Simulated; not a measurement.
# How long does CCSD(T) take for CH4IInO?

CH4IInO (SMILES O[CH2][InH][I]) has 8 atoms, and is taken here as neutral and with spin multiplicity 1. A run at the CCSD(T)/def2-TZVPP level (218 basis functions) needed 5.5 min, on 2 threads of an Intel Xeon Platinum 8488C (Sapphire Rapids). Every run below took under ten minutes.

Neighbour distances include: In–I 2.71 Å, In–C 2.18 Å, C–O 1.40 Å, In–H 1.71 Å. Single points, computed with an electronic-structure code. Settings: core potential. Each one ran with 2 threads of an Intel Xeon Platinum 8488C (Sapphire Rapids).

| Method | Basis | Energy (hartree) | Correlation energy (hartree) | HOMO–LUMO gap (eV) | Dipole (D) | Wall time | Notes |
| --- | --- | --- | --- | --- | --- | --- | --- |
| BLYP-D4 | def2-TZVPP (218 functions) | −603.53314 | – | 3.24 | – | 2.5 s |  |
| revPBE-D4 | def2-TZVPP (218 functions) | −603.72676 | – | 3.36 | – | 2.2 s |  |
| B97M-V | def2-TZVPP (218 functions) | −603.61705 | – | 3.60 | – | 8.5 s |  |
| r²SCAN-D4 | def2-TZVPP (218 functions) | −603.78279 | – | 3.77 | 2.93 | 4.6 s | also forces |
| HSE06-D4 | def2-TZVPP (218 functions) | −603.53662 | – | 4.47 | – | 4.0 s |  |
| PBE0-D4 | def2-TZVPP (218 functions) | −603.54545 | – | 5.22 | – | 3.5 s |  |
| r²SCAN0-D4 | def2-TZVPP (218 functions) | −603.70803 | – | 5.52 | – | 4.9 s |  |
| PBE-QIDH | def2-TZVPP (218 functions) | −603.16585 | – | – | – | 7.5 s | 10 frozen orbitals |
| MP2 | def2-QZVPP (398 functions) | −602.60327 | −1.59186 | – | – | 21 s | 10 frozen orbitals |
| RPA@PBE | def2-TZVPP (218 functions) | −602.63148 | −1.68536 | – | – | 8.0 s | 10 frozen orbitals |
| CCSD(T) | def2-TZVPP (218 functions) | −602.22065 | −1.21709 | – | – | 5.5 min | 10 frozen orbitals |

With matching settings and hardware, PBE-QIDH/def2-TZVPP took about 2.9 times as long as BLYP-D4/def2-TZVPP, RPA@PBE/def2-TZVPP about 3.1 times and CCSD(T)/def2-TZVPP about 130 times. No ratio to BLYP-D4/def2-TZVPP is drawn for r²SCAN-D4/def2-TZVPP or MP2/def2-QZVPP, since the runs differ in settings.

The CCSD(T)/def2-TZVPP run was launched with `dft run in.yaml --threads 2 --pin off --events-out ev --progress --plain --max-ram 4352MiB`.

Each time is the wall time of a single run on a host shared with other jobs, which makes it rough. The program was a development build of December 2026, and later builds may differ in speed. Unless noted, its times include a search for a lower state from other starts. Results belong to these settings; their convergence is not shown here.
